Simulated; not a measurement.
# How long does HSE06 take for Si71AsN95?

The system is a supercell of composition Si71AsN95. A run at the HSE06 level (167 atoms, 1×1×1 k mesh) needed 2.2 min, on 8 threads of an AMD EPYC 9R45 (Zen 5), building on an earlier run.

Cell: 167 atoms, edges of 13.273, 13.273 and 11.705 Å, angles of 90°, 90° and 120°, 10.69 Å³ per atom. Single points with forces, computed with an electronic-structure code. Settings: no spin polarisation. Each run used 8 threads of an AMD EPYC 9R45 (Zen 5).

| Method | Basis | k mesh | Gap (eV) | Largest force (eV/Å) | Wall time | Notes |
| --- | --- | --- | --- | --- | --- | --- |
| PBE | PAW (an earlier set), 420 eV | 2×2×2 shifted | 2.53 | 0.043 | 58 s | started from an earlier run; also populations and analysis of states |
| r²SCAN | PAW (an earlier set), 500 eV | 1×1×1 | 2.88 | 0.628 | 12 s |  |
| HSE06 | PAW (an earlier set), 420 eV | 1×1×1 | 3.54 | 0.847 | 2.2 min | started from an earlier run; also populations and analysis of states |

No ratio to PBE is drawn for r²SCAN or HSE06, since the runs differ in settings.

The HSE06 run was launched with `dft run input.yaml --threads 8 --pin off --max-ram 19783MiB --backend cpu --events-out ev --progress --plain --runs-dir out`.

Each time is the wall time of a single run on a host shared with other jobs, which makes it rough. The program was a development build of December 2026, and later builds may differ in speed. Gaps lie between the cell's highest filled and lowest empty level on the k mesh. The results hold for the settings shown, and need not be converged.
